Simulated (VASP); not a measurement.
# The cost of calculations on Hf8NO15

The system is a supercell of composition Hf8NO15 with a charge of −1 per cell. A run at the r²SCAN level (24 atoms, 3×3×3 k mesh) took 45 min in VASP, with 1 MPI rank on an AMD EPYC 9R45 (Zen 5).

Cell: 24 atoms, edges of 7.373, 6.698 and 7.244 Å, angles of 63.7°, 65.6° and 61.8°, 11.38 Å³ per atom. Single points with forces and stress, computed with VASP 6.6.1. Settings: plane waves to 520 eV with PAW (Hf_pv, N, O); a 3×3×3 k mesh; no spin polarisation.

| Method | Largest force (eV/Å) | Wall time | Hardware | Notes |
| --- | --- | --- | --- | --- |
| PBE | 0.078 | 19 min | 1 MPI rank, Intel Xeon Platinum 8488C (Sapphire Rapids) |  |
| r²SCAN | 0.193 | 45 min | 1 MPI rank, AMD EPYC 9R45 (Zen 5) | also field gradients |

No cost ratio is given, since the runs differ in hardware and settings. The time of r²SCAN includes a first step with PBE, which took 7.8 min.

Each step of the r²SCAN run was launched with `mpirun -np 1 vasp_std > vasp.out`.

Times are wall-clock times, each measured once on a host shared with other jobs, which makes it rough. The results hold for the settings shown, and need not be converged.
